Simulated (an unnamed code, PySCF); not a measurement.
# What LDA and CCSD(T) cost for C2H10AlNSi

C2H10AlNSi (SMILES [CH3][AlH][NH]C[SiH3]) has 15 atoms, and is taken here as neutral and with spin multiplicity 1. A run at the CCSD(T)/def2-TZVPP level (317 basis functions) needed 3.4 min in the unnamed code, on 4 threads of an Intel Xeon 6975P-C (Granite Rapids). Every run below took under five minutes.

Neighbour distances include: Al–N 1.78 Å, Si–C 1.89 Å, Al–C 1.95 Å, C–N 1.45 Å. Single points, run with the unnamed code. Hardware for each run: 4 threads of an Intel Xeon 6975P-C (Granite Rapids).

| Method | Basis | Energy (hartree) | Correlation energy (hartree) | HOMO–LUMO gap (eV) | Dipole (D) | Wall time | Notes |
| --- | --- | --- | --- | --- | --- | --- | --- |
| LDA | def2-TZVPP (317 functions) | −665.52971 | – | 4.22 | – | 1.1 s |  |
| BLYP-D4 | def2-TZVPP (317 functions) | −668.94354 | – | 4.28 | – | 1.6 s |  |
| B97M-V | def2-TZVPP (317 functions) | −668.85940 | – | 4.74 | – | 5.5 s |  |
| r²SCAN-D4 | def2-TZVPP (317 functions) | −668.85906 | – | 4.83 | 1.04 | 3.1 s | also forces |
| HSE06-D4 | def2-TZVPP (317 functions) | −668.57569 | – | 5.48 | – | 2.6 s |  |
| LC-ωPBE | def2-TZVPP (317 functions) | −668.74122 | – | 10.94 | – | 2.1 s |  |
| PBE0-D4 | def2-TZVPP (317 functions) | −668.59757 | – | 6.24 | – | 2.4 s |  |
| PBE-QIDH | def2-TZVPP (317 functions) | −668.39872 | – | – | – | 4.2 s | 13 frozen orbitals |
| MP2 | def2-QZVPP (611 functions) | −667.80590 | −0.83017 | – | – | 22 s | 13 frozen orbitals |
| RPA@PBE | def2-TZVPP (317 functions) | −668.26043 | −1.36895 | – | – | 4.8 s | 13 frozen orbitals |
| CCSD(T) | def2-TZVPP (317 functions) | −667.82501 | −0.87237 | – | – | 3.4 min | 13 frozen orbitals |

At the same numerical settings on the same kind of machine, PBE-QIDH/def2-TZVPP took about 4.0 times as long as LDA/def2-TZVPP, RPA@PBE/def2-TZVPP about 4.6 times and CCSD(T)/def2-TZVPP about 190 times. No ratio to LDA/def2-TZVPP is drawn for r²SCAN-D4/def2-TZVPP or MP2/def2-QZVPP, since the runs differ in settings.

Neighbour distances include: Al–N 1.78 Å, Si–C 1.89 Å, Al–C 1.95 Å, C–N 1.45 Å. Single points, computed with PySCF 2.14.0. Hardware for each run: 1 thread of an Intel Xeon at 2.7 GHz.

| Method | Basis | Energy (hartree) | Correlation energy (hartree) | HOMO–LUMO gap (eV) | Dipole (D) | Notes |
| --- | --- | --- | --- | --- | --- | --- |
| HF | def2-SVP (128 functions) | −666.61216 | – | 12.20 | 0.93 | also forces |
| PBE0 | def2-SVP (128 functions) | −668.24815 | – | 6.35 | 1.06 | also forces |
| B2PLYP | pcseg-1 (128 functions) | −668.44746 | – | – | – | 13 frozen orbitals |
| MP2 | 6-31G** (128 functions) | −667.47331 | −0.61960 | – | – | 13 frozen orbitals; also forces |

The CCSD(T)/def2-TZVPP run was launched with `dft run in.yaml --threads 4 --pin off --events-out ev --progress --plain --max-ram 10444MiB`.

Times are wall-clock times, each measured once on a host shared with other jobs, which makes it rough. The times of the unnamed code are those of a development build of December 2026. Unless noted, its times include a search for a lower state from other starts. The results hold for the settings shown, and need not be converged.
